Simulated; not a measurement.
# Timings for C3H5FMg: HF and r²SCAN

C3H5FMg (SMILES [CH2][C]C.[F][Mg]) has 10 atoms, and is taken here as neutral and with spin multiplicity 3, which need not be its ground state. A run at the r²SCAN-D4/def2-SVP level (99 basis functions) finished in 4.5 s, on 2 threads of an Arm Neoverse V1. Every run below took under ten seconds.

Neighbour distances: Mg–F 1.76 Å, C–C 1.30 to 1.46 Å, C–H 1.08 to 1.10 Å. No bond of normal length joins C3H5 and MgF, which come within 2.42 Å. Single points, computed with an electronic-structure code. Settings: unrestricted. Hardware for each run: 2 threads of an Arm Neoverse V1.

| Method | Basis | Energy (hartree) | Wall time | Notes |
| --- | --- | --- | --- | --- |
| r²SCAN-D4 | def2-SVP (99 functions) | −416.81642 | 4.5 s | no search from other starts |
| HF | STO-3G (34 functions) | −410.11297 | 0.26 s |  |

No ratio is drawn from the two times, since the runs differ in settings. ⟨S²⟩ of the unrestricted determinant reaches 2.32, against 2.00 for a pure spin state.

The r²SCAN-D4/def2-SVP run was launched with `dft run input.yaml --threads 2 --pin off --max-ram 4350MiB --events-out events.jsonl --progress --plain --runs-dir runs`.

Each time is the wall time of a single run on a shared host, where other jobs can slow it. The program was a development build of December 2026, and later builds may differ in speed. Unless noted, its times include a search for a lower state from other starts. Results belong to these settings; their convergence is not shown here.
